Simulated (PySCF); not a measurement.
# What PBE and B3LYP cost for C2H4BNO2

C2H4BNO2 (SMILES COB(O)C#N) has 10 atoms, and is taken here as neutral and with spin multiplicity 1. An NMR calculation at the B3LYP/pcSseg-2 level (272 basis functions) finished in 27 s in PySCF, on 1 thread of an Arm Neoverse V1.

Neighbour distances include: C–O 1.41 Å, B–O 1.34 to 1.35 Å, C–N 1.16 Å, B–C 1.56 Å. NMR calculations, computed with PySCF 2.14.0 (with in-house routines). Settings: pcSseg-2 (272 functions); density fitting. Hardware for each run: 1 thread of an Arm Neoverse V1.
- B97-D: 40 s; mean C shielding 91.7 ppm, mean H shielding 27.42 ppm, HOMO–LUMO gap 5.86 eV
- PBE: 41 s; mean C shielding 89.9 ppm, mean H shielding 27.16 ppm, HOMO–LUMO gap 5.73 eV
- B3LYP: 27 s; mean C shielding 89.4 ppm, mean H shielding 27.43 ppm, HOMO–LUMO gap 7.75 eV
- LC-ωPBE: 46 s; mean C shielding 94.4 ppm, mean H shielding 27.41 ppm, HOMO–LUMO gap 13.39 eV
- PBE0: 26 s; mean C shielding 93.4 ppm, mean H shielding 27.32 ppm, HOMO–LUMO gap 8.22 eV

On like hardware and at like settings, B3LYP took about 0.65 times as long as PBE. A ratio under one can come from fewer iterations or a quieter host. No ratio to PBE is drawn for PBE0, because of possibly different loads on the hosts.

Each time is the wall time of a single run on a host shared with other jobs, which makes it rough. The results hold for the settings shown, and need not be converged.
